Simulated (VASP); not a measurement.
# The cost of calculations on W12C12Cl2

The system is a slab of composition W12C12Cl2. A run at the r²SCAN level (26 atoms, 2×2×1 k mesh) took 56 min in VASP, with 1 MPI rank on an Intel Xeon.

Cell: 26 atoms, edges of 5.705, 5.705 and 20.000 Å, angles of 90°, 90° and 120°. Single point with forces and stress, computed with VASP 6.6.1. Settings: plane waves to 580 eV with PAW (C, Cl, W_sv); a 2×2×1 k mesh; no spin polarisation. r²SCAN took 56 min with 1 MPI rank on an Intel Xeon. Result: no gap, largest force 3.702 eV/Å.

The forces show that the atoms are well away from equilibrium. The time of r²SCAN includes a first step with PBE, which took 23 min.

Another structure of this composition: 26 atoms, edges of 5.665, 5.804 and 23.864 Å, angles of 90°. Single point with forces and stress, run with VASP 6.6.1. Settings: plane waves to 520 eV with PAW (C, Cl, W_sv); a 4×3×1 k mesh; no spin polarisation. PBE-D3(BJ) took 63 min with 1 MPI rank on an Intel Xeon. Result: no gap, largest force 2.533 eV/Å.

The forces show that the atoms are well away from equilibrium.

Each step of the r²SCAN run was launched with `mpirun -np 1 vasp_std > vasp.out`.

Each time is the wall time of a single run on a host shared with other jobs, which makes it rough. The 2×2×1 mesh is coarse, and a denser one would cost more. The results hold for the settings shown, and need not be converged.
